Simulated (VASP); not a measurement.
# ErB2 at 4 levels of theory: results, times and hardware

The system is a crystal of composition ErB2. A run at the HSE06 level (3 atoms, 5×5×4 k mesh) finished in 38 min in VASP, with 4 MPI ranks on an Intel Xeon Platinum 8259CL (Cascade Lake).

Cell: 3 atoms, space group P6/mmm, edges of 3.280, 3.280 and 3.790 Å, angles of 90°, 90° and 120°, 11.77 Å³ per atom. Single points with forces, stress and populations, run with VASP 6.6.1. Settings: spin-polarised.
- PBE (plane waves to 520 eV with PAW (B, Er); 9×9×7 mesh): 2.7 min with 1 MPI rank on an AMD EPYC 9R45 (Zen 5); no gap, pressure −0.7 GPa, net moment 2.69 μB
- r²SCAN (plane waves to 800 eV with PAW (B, Er); 5×5×4 mesh; also fields on a grid): 6.3 min with 1 MPI rank on an Intel Xeon 6975P-C (Granite Rapids); no gap, pressure −1.7 GPa, net moment 2.95 μB
- HSE06 (plane waves to 520 eV with PAW (B, Er); 5×5×4 mesh): 38 min with 4 MPI ranks on an Intel Xeon Platinum 8259CL (Cascade Lake); no gap, pressure −1.8 GPa, net moment 3.06 μB

No ratio to PBE is drawn for r²SCAN or HSE06, since the runs differ in hardware and settings. The times of r²SCAN and HSE06 include a first step with PBE, which took 85 s and 80 s.

The starting cell is the same as above. Relaxations of cell and atoms, run with VASP 6.6.1. Further output: populations. Settings: spin-polarised.
- PBEsol (plane waves to 600 eV with PAW (B, Er); 11×11×9 mesh): 20 min with 1 MPI rank on an Intel Xeon (Emerald Rapids); relaxed volume 11.35 Å³/atom, no gap, net moment 2.68 μB
- r²SCAN (plane waves to 800 eV with PAW (B, Er); 6×6×4 mesh): 53 min with 1 MPI rank on an AMD EPYC (Zen 5); relaxed volume 11.65 Å³/atom, no gap, net moment 3.18 μB

No ratio is drawn from the two times, since the runs differ in hardware and settings. The time of r²SCAN includes a first relaxation with PBE, which took 25 min.

Each step of the HSE06 run was launched with `mpirun -np 4 vasp_std > vasp.out`.

Times are wall-clock times, each measured once on a host shared with other jobs, which makes it rough. Some runs may not have reached the lowest state. Results belong to these settings; their convergence is not shown here.
